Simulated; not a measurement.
# The cost of calculations on CH5GeO

CH5GeO (SMILES [CH3][GeH-][OH]) has 8 atoms, and is taken here with a charge of −1 and with spin multiplicity 1. A run at the CCSD(T)/def2-SVPD level (121 basis functions) finished in 17 s, on 2 threads of an Arm Neoverse V1. Every run below took under a minute.

Neighbour distances include: Ge–O 1.96 Å, Ge–C 2.06 Å, Ge–H 1.64 Å, O–H 0.97 Å. Single points, run with an electronic-structure code. Each run used 2 threads of an Arm Neoverse V1.
- PBE0 (def2-TZVPD, 176 functions; also forces): 4.2 s; energy −2193.03075 hartree, HOMO–LUMO gap 4.35 eV
- MP2 (def2-TZVPPD, 216 functions; 11 frozen orbitals): 4.5 s; energy −2191.77079 hartree, correlation energy −0.70699 hartree
- CCSD(T) (def2-SVPD, 121 functions; 11 frozen orbitals): 17 s; energy −2191.32285 hartree, correlation energy −0.65620 hartree

No ratio to PBE0/def2-TZVPD is drawn for MP2/def2-TZVPPD or CCSD(T)/def2-SVPD, since the runs differ in settings.

The CCSD(T)/def2-SVPD run was launched with `dft run input.yaml --threads 2 --pin off --max-ram 4350MiB --events-out events.jsonl --progress --plain --runs-dir runs`.

Times are wall-clock times, each measured once on a host shared with other jobs, which makes it rough. The program was a development build of December 2026, and later builds may differ in speed. Unless noted, its times include a search for a lower state from other starts. Results belong to these settings; their convergence is not shown here.
